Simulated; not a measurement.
# C6H5S2 at 3 levels of theory: results, times and hardware

C6H5S2 (SMILES C#C[c+]1scc(C)s1) has 13 atoms, and is taken here with a charge of +1 and with spin multiplicity 1. A run at the CCSD(T)/def2-SVP level (145 basis functions) finished in 26 s, on 4 threads of an Arm Neoverse V2. Every run below took under a minute.

Neighbour distances: C–S 1.71 to 1.75 Å, C–C 1.22 to 1.50 Å, C–H 1.08 to 1.10 Å. Single points, computed with an electronic-structure code. Hardware for each run: 4 threads of an Arm Neoverse V2.
- MP2 (def2-TZVPP, 340 functions; 16 frozen orbitals): 10 s; energy −1026.24156 hartree, correlation energy −1.28072 hartree
- CCSD(T) (def2-SVP, 145 functions; 16 frozen orbitals): 26 s; energy −1025.56216 hartree, correlation energy −1.14250 hartree

No ratio is drawn from the two times, since the runs differ in settings.

Another geometry was used too. Neighbour distances: C–S 1.70 to 1.74 Å, C–C 1.21 to 1.48 Å, C–H 1.05 to 1.09 Å. Single point, run with an electronic-structure code. Settings: def2-SVP (145 functions); no search from other starts. r²SCAN-D4 took 2.2 s on 4 threads of an Arm Neoverse V2. Result: energy −1027.08830 hartree.

The CCSD(T)/def2-SVP run was launched with `dft run input.yaml --threads 4 --pin off --max-ram 7830MiB --events-out events.jsonl --progress --plain --runs-dir runs`.

Each time is the wall time of a single run on a host shared with other jobs, which makes it rough. The times of the program are those of a development build of December 2026. Unless noted, its times include a search for a lower state from other starts. The results hold for the settings shown, and need not be converged.
